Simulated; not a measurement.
# C2H6OSi at 11 levels of theory: results, times and hardware

C2H6OSi (SMILES C[SiH]1CO1) has 10 atoms, and is taken here as neutral and with spin multiplicity 1. A run at the CCSD(T)/def2-TZVPP level (219 basis functions) finished in 1.7 min, on 2 threads of an Arm Neoverse V2. Every run below took under five minutes.

Neighbour distances include: Si–O 1.66 Å, Si–C 1.80 to 1.85 Å, C–O 1.48 Å, Si–H 1.48 Å. Single points, computed with an electronic-structure code. Each run used 2 threads of an Arm Neoverse V2.

| Method | Basis | Energy (hartree) | Correlation energy (hartree) | HOMO–LUMO gap (eV) | Dipole (D) | Wall time | Notes |
| --- | --- | --- | --- | --- | --- | --- | --- |
| LDA | def2-TZVPP (219 functions) | −442.15021 | – | 5.31 | – | 1.4 s |  |
| BLYP-D4 | def2-TZVPP (219 functions) | −444.55926 | – | 5.33 | – | 2.5 s |  |
| B97M-V | def2-TZVPP (219 functions) | −444.51155 | – | 5.87 | – | 12 s |  |
| r²SCAN-D4 | def2-TZVPP (219 functions) | −444.49437 | – | 5.91 | 2.24 | 6.0 s | also forces |
| CAM-B3LYP-D4 | def2-TZVPP (219 functions) | −444.54499 | – | 9.85 | – | 3.7 s |  |
| HSE06-D4 | def2-TZVPP (219 functions) | −444.29313 | – | 6.71 | – | 3.6 s |  |
| PBE0-D4 | def2-TZVPP (219 functions) | −444.30839 | – | 7.49 | – | 3.1 s |  |
| B2PLYP | def2-TZVPP (219 functions) | −444.35925 | – | – | – | 6.0 s | 8 frozen orbitals |
| MP2 | def2-QZVPP (421 functions) | −443.85519 | −0.75263 | – | – | 26 s | 8 frozen orbitals |
| RPA@PBE | def2-TZVPP (219 functions) | −444.20204 | −1.16510 | – | – | 6.0 s | 8 frozen orbitals |
| CCSD(T) | def2-TZVPP (219 functions) | −443.85263 | −0.76692 | – | – | 1.7 min | 8 frozen orbitals |

With matching settings and hardware, B2PLYP/def2-TZVPP took about 4.1 times as long as LDA/def2-TZVPP, RPA@PBE/def2-TZVPP about 4.1 times and CCSD(T)/def2-TZVPP about 70 times. No ratio to LDA/def2-TZVPP is drawn for r²SCAN-D4/def2-TZVPP or MP2/def2-QZVPP, since the runs differ in settings.

The CCSD(T)/def2-TZVPP run was launched with `dft run in.yaml --threads 2 --pin off --events-out ev --progress --plain --max-ram 4352MiB`.

Each time is the wall time of a single run on a shared host, where other jobs can slow it. The times of the program are those of a development build of December 2026. Unless noted, its times include a search for a lower state from other starts. The results hold for the settings shown, and need not be converged.
